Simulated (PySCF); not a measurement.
# DyH2S2: results and run times by method

DyH2S2 has 5 atoms, and is taken here with a charge of +1 and with spin multiplicity 1. A run at the CAM-B3LYP level (79 basis functions) needed 4.0 s in PySCF, on 2 threads of an Arm Neoverse V1, building on an earlier run. Every run below took under ten seconds.

Neighbour distances: Dy–S 2.48 Å, S–H 1.36 Å. Single points with forces, computed with PySCF 2.14.0. Settings: Dy lcecp-1-SVP with ECP55, S def2-SVP, H def2-SVP (79 functions); density fitting; 9 f electrons in the core, outside the multiplicity; started from an earlier run. Each run used 2 threads of an Arm Neoverse V1.
- PBE: 3.5 s; energy −833.91527 hartree, HOMO–LUMO gap 2.88 eV
- r²SCAN: 4.4 s; energy −834.21570 hartree, HOMO–LUMO gap 3.55 eV
- CAM-B3LYP: 4.0 s; energy −834.22395 hartree, HOMO–LUMO gap 6.60 eV
- TPSSh: 4.2 s; energy −834.28578 hartree, HOMO–LUMO gap 3.84 eV

No ratio to PBE is drawn for r²SCAN, CAM-B3LYP or TPSSh, because of a start from an earlier run.

The CAM-B3LYP run was launched with `OMP_NUM_THREADS=2 python run.py`.

Times are wall-clock times, each measured once on a host shared with other jobs, which makes it rough. The results hold for the settings shown, and need not be converged.
